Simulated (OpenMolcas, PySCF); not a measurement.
# What B2PLYP cost for C5H8O2

C5H8O2 (SMILES CC(=O)CC(C)=O) has 15 atoms, and is taken here as neutral and with spin multiplicity 3, which need not be its ground state. A run at the B2PLYP/6-31G* level (114 basis functions) needed 2.3 min in PySCF, on 1 thread of an Arm Neoverse V2.

Neighbour distances: C–O 1.20 Å, C–C 1.50 to 1.52 Å, C–H 1.09 Å. Single points, run with PySCF 2.14.0. Settings: 6-31G* (114 functions); unrestricted. Each run used 1 thread of an Arm Neoverse V2.

| Method | Energy (hartree) | Dipole (D) | Wall time | Notes |
| --- | --- | --- | --- | --- |
| B3LYP | −345.64742 | 1.18 | 2.0 min |  |
| CAM-B3LYP | −345.46199 | 1.24 | 3.2 min |  |
| M06-2X | −345.46718 | 1.23 | 5.2 min |  |
| B2PLYP | −345.27052 | – | 2.3 min | 7 frozen orbitals |

At the same numerical settings on the same kind of machine, B2PLYP took about 0.73 times as long as CAM-B3LYP. A ratio under one can come from fewer iterations or a quieter host.

The geometry is the same as above. Single points, computed with OpenMolcas 26.06. Settings: 6-31G* (114 functions); unrestricted. Each run used 1 thread of an Intel Xeon Platinum 8259CL (Cascade Lake).

| Method | Energy (hartree) | Dipole (D) |
| --- | --- | --- |
| PBE | −345.24436 | 1.09 |
| r²SCAN | −345.46432 | 1.17 |
| HF | −343.60953 | 2.09 |

The B2PLYP run was launched with `OMP_NUM_THREADS=1 python input.py`.

Each time is the wall time of a single run on a shared host, where other jobs can slow it. Results belong to these settings; their convergence is not shown here.
